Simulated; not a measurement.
# What RPBE and r²SCANh cost for C2H5FO2Si

C2H5FO2Si has 11 atoms, and is taken here with a charge of +1 and with spin multiplicity 2. A run at the r²SCANh-D3(BJ)-ATM/cc-pVTZ level (254 basis functions) needed 30 s, on 4 threads of an Arm Neoverse V1. Every run below took under a minute.

Neighbour distances include: Si–F 1.60 Å, Si–O 1.62 to 1.63 Å, Si–C 1.84 Å, C–C 1.33 Å. Single points, computed with an electronic-structure code. Settings: unrestricted. Each run used 4 threads of an Arm Neoverse V1.

| Method | Basis | Energy (hartree) | Wall time | Notes |
| --- | --- | --- | --- | --- |
| RPBE | def2-SVP (113 functions) | −618.36930 | 7.0 s | also forces |
| r²SCANh-D3(BJ)-ATM | cc-pVTZ (254 functions) | −619.46964 | 30 s | scalar-relativistic |

No ratio is drawn from the two times, since the runs differ in settings.

The r²SCANh-D3(BJ)-ATM/cc-pVTZ run was launched with `dft run in.yaml --threads 4 --pin off --events-out ev --progress --plain --max-ram 10444MiB`.

Each time is the wall time of a single run on a shared host, where other jobs can slow it. The times of the program are those of a development build of December 2026. Unless noted, its times include a search for a lower state from other starts. The results hold for the settings shown, and need not be converged.
